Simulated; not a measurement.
# C6H6N2: results and run times by method

C6H6N2 (SMILES C#Cn1ccc(N)c1) has 14 atoms, and is taken here as neutral and with spin multiplicity 1. A run at the CCSD(T)/def2-SVP level (142 basis functions) finished in 84 s, on 2 threads of an Intel Xeon at 2.5 GHz (Skylake/Cascade Lake).

Neighbour distances: C–N 1.34 to 1.40 Å, C–C 1.21 to 1.43 Å, N–H 1.01 Å, C–H 1.07 to 1.09 Å. Single points, run with an electronic-structure code. Each one ran with 2 threads of an Intel Xeon at 2.5 GHz (Skylake/Cascade Lake).

| Method | Basis | Energy (hartree) | Correlation energy (hartree) | Wall time | Notes |
| --- | --- | --- | --- | --- | --- |
| MP2 | def2-TZVPP (332 functions) | −340.96418 | −1.34232 | 45 s | 8 frozen orbitals |
| CCSD(T) | def2-SVP (142 functions) | −340.43259 | −1.18918 | 84 s | 8 frozen orbitals |

No ratio is drawn from the two times, since the runs differ in settings.

Another geometry was used too. Neighbour distances: C–N 1.33 to 1.39 Å, C–C 1.20 to 1.42 Å, N–H 1.01 Å, C–H 1.05 to 1.07 Å. Single point, run with an electronic-structure code. Settings: def2-SVP (142 functions); no search from other starts. r²SCAN-D4 took 6.0 s on 2 threads of an Intel Xeon at 2.5 GHz (Skylake/Cascade Lake). Result: energy −341.20377 hartree, HOMO–LUMO gap 4.09 eV.

The CCSD(T)/def2-SVP run was launched with `dft run input.yaml --threads 2 --pin off --max-ram 5220MiB --events-out events.jsonl --progress --plain --runs-dir runs`.

Each time is the wall time of a single run on a shared host, where other jobs can slow it. The program was a development build of December 2026, and later builds may differ in speed. Unless noted, its times include a search for a lower state from other starts. Results belong to these settings; their convergence is not shown here.
